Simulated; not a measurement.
# How long does PBE0 take for C4H4O?

C4H4O (SMILES c1ccoc1) has 9 atoms, and is taken here as neutral and with spin multiplicity 3, which need not be its ground state. A run at the PBE0/def2-TZVPD level (224 basis functions) needed 89 s, on 1 thread of an AMD EPYC (Zen 3).

Neighbour distances: C–O 1.35 Å, C–C 1.35 to 1.43 Å, C–H 1.08 Å. Single points, run with an electronic-structure code. Settings: unrestricted.

| Method | Basis | Energy (hartree) | Correlation energy (hartree) | Wall time | Hardware | Notes |
| --- | --- | --- | --- | --- | --- | --- |
| HF | def2-TZVP (179 functions) | −228.59531 | – | 7.2 s | 1 thread, Arm Neoverse V2 |  |
| MP2 | 6-31G* (83 functions) | −229.11917 | −0.61658 | 2.0 s | 1 thread, Arm Neoverse V1 | 5 frozen orbitals |

No cost ratio is given, since the runs differ in hardware and settings. ⟨S²⟩ of the unrestricted determinant reaches 2.20, against 2.00 for a pure spin state.

Another geometry was used too. Neighbour distances: C–O 1.36 Å, C–C 1.37 to 1.44 Å, C–H 1.09 to 1.10 Å. Single point, run with an electronic-structure code. Settings: def2-TZVPD (224 functions); unrestricted. PBE0 took 89 s on 1 thread of an AMD EPYC (Zen 3). Result: energy −229.70162 hartree.

The PBE0/def2-TZVPD run was launched with `dft run input.yaml --threads 1 --pin off --max-ram 2610MiB --events-out events.jsonl --progress --plain --runs-dir runs`.

Times are wall-clock times, each measured once on a shared host, where other jobs can slow it. The times of the program are those of a development build of December 2026. Unless noted, its times include a search for a lower state from other starts. The results hold for the settings shown, and need not be converged.
